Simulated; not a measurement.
# What HF and r²SCAN cost for CuSiPH4

CuSiPH4 has 7 atoms, and is taken here as neutral and with spin multiplicity 1. A run at the r²SCAN-D4/def2-SVP level (87 basis functions) needed 6.6 s, on 1 thread of an AMD EPYC (Zen 3).

Neighbour distances include: Cu–P 2.28 Å, Si–P 2.23 Å, Cu–H 1.54 to 1.55 Å, P–H 1.39 Å. Single points, run with an electronic-structure code. Each one ran with 1 thread of an AMD EPYC (Zen 3).

| Method | Basis | Energy (hartree) | Wall time | Notes |
| --- | --- | --- | --- | --- |
| r²SCAN-D4 | def2-SVP (87 functions) | −2273.14728 | 6.6 s | no search from other starts |
| HF | STO-3G (40 functions) | −2245.08975 | 6.9 s |  |

No ratio is drawn from the two times, since the runs differ in settings.

The r²SCAN-D4/def2-SVP run was launched with `dft run input.yaml --threads 1 --pin off --max-ram 2610MiB --events-out events.jsonl --progress --plain --runs-dir runs`.

Each time is the wall time of a single run on a shared host, where other jobs can slow it. The program was a development build of December 2026, and later builds may differ in speed. Unless noted, its times include a search for a lower state from other starts. Results belong to these settings; their convergence is not shown here.
